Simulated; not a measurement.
# How long does r²SCAN take for LuAu2?

The system is a crystal of composition LuAu2. A relaxation of cell and atoms at the r²SCAN level (3 atoms, 18×18×18 k mesh) needed 16 min, on 1 thread of an Arm Neoverse V2.

Starting cell: 3 atoms, space group I4/mmm, edges of 5.188 Å, angles of 138.4°, 138.4° and 60.3°, 20.33 Å³ per atom. Relaxations of cell and atoms, computed with an electronic-structure code. Settings: an 18×18×18 k mesh; no spin polarisation. Each run used 1 thread of an Arm Neoverse V2.

| Method | Basis | Relaxed volume (Å³/atom) | Gap (eV) | Wall time |
| --- | --- | --- | --- | --- |
| PBE | PAW, 420 eV | 20.31 | none | 3.1 min |
| r²SCAN | PAW, 500 eV | 19.79 | none | 16 min |

No cost ratio is given, since the runs differ in settings.

The r²SCAN run was launched with `dft run input.yaml --threads 1 --pin off --max-ram 2560MiB --backend cpu --events-out ev --progress --plain --runs-dir out`.

Times are wall-clock times, each measured once on a shared host, where other jobs can slow it. The times of the program are those of a development build of December 2026. Results belong to these settings; their convergence is not shown here.
